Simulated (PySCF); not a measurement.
# Timings for C3H11LaO4: PBE and ωB97X

C3H11LaO4 has 19 atoms, and is taken here as neutral and with spin multiplicity 1. A run at the ωB97X level (186 basis functions) finished in 23 s in PySCF, on 4 threads of an Arm Neoverse V1, building on an earlier run. Every run below took under a minute.

Neighbour distances: La–O 2.19 to 2.63 Å, C–O 1.38 Å, O–H 0.96 Å, C–H 1.11 Å. Single points with forces, computed with PySCF 2.14.0. Settings: La lcecp-1-SVP with ECP46, O def2-SVP, C def2-SVP, H def2-SVP (186 functions); density fitting; started from an earlier run. Each one ran with 4 threads of an Arm Neoverse V1.

| Method | Energy (hartree) | HOMO–LUMO gap (eV) | Dipole (D) | Wall time |
| --- | --- | --- | --- | --- |
| PBE | −452.79579 | 3.35 | 5.33 | 16 s |
| ωB97X | −453.16184 | 9.79 | 5.55 | 23 s |

No cost ratio is given, because of a start from an earlier run.

The ωB97X run was launched with `OMP_NUM_THREADS=4 python run.py`.

Each time is the wall time of a single run on a shared host, where other jobs can slow it. Results belong to these settings; their convergence is not shown here.
